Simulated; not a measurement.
# What PBEsol and HSE06 cost for CdZn7Si8P16

The system is a periodic cell of composition CdZn7Si8P16. A run at the HSE06 level (64 atoms, 1×1×1 shifted k mesh) finished in 30 s, on one NVIDIA GB300 GPU and 8 threads of an Arm Neoverse V2.

Cell: 64 atoms, edges of 10.777, 10.773 and 10.462 Å, angles of 90°, 18.98 Å³ per atom. Single point with forces, populations and analysis of states, computed with an electronic-structure code. Settings: plane waves to 420 eV with PAW; a 1×1×1 shifted k mesh; no spin polarisation; symmetry off. HSE06 took 30 s on one NVIDIA GB300 GPU and 8 threads of an Arm Neoverse V2. Result: gap 2.63 eV, largest force 0.338 eV/Å.

Starting cell: 64 atoms, space group P1, edges of 10.775, 10.775 and 10.452 Å, angles of 90°, 18.96 Å³ per atom. Relaxation of the atoms and part of the cell, run with an electronic-structure code. Further output: populations. Settings: plane waves to 420 eV with PAW; a 1×1×1 shifted k mesh; no spin polarisation; symmetry off. PBEsol took 11 s on one NVIDIA GB300 GPU and 8 threads of an Arm Neoverse V2. Result: relaxed volume 18.98 Å³/atom, gap 1.78 eV.

The HSE06 run was launched with `dft run in.yaml --threads 8 --pin off --max-ram 118750MiB --runs-dir r --events-out ev --progress --plain --backend cuda --devices 0,`.

Each time is the wall time of a single run on a shared host, where other jobs can slow it. Other jobs may have used the GPU too. The times of the program are those of a development build of December 2026. Gaps are read on the k mesh, which can miss the band edges. The results hold for the settings shown, and need not be converged.
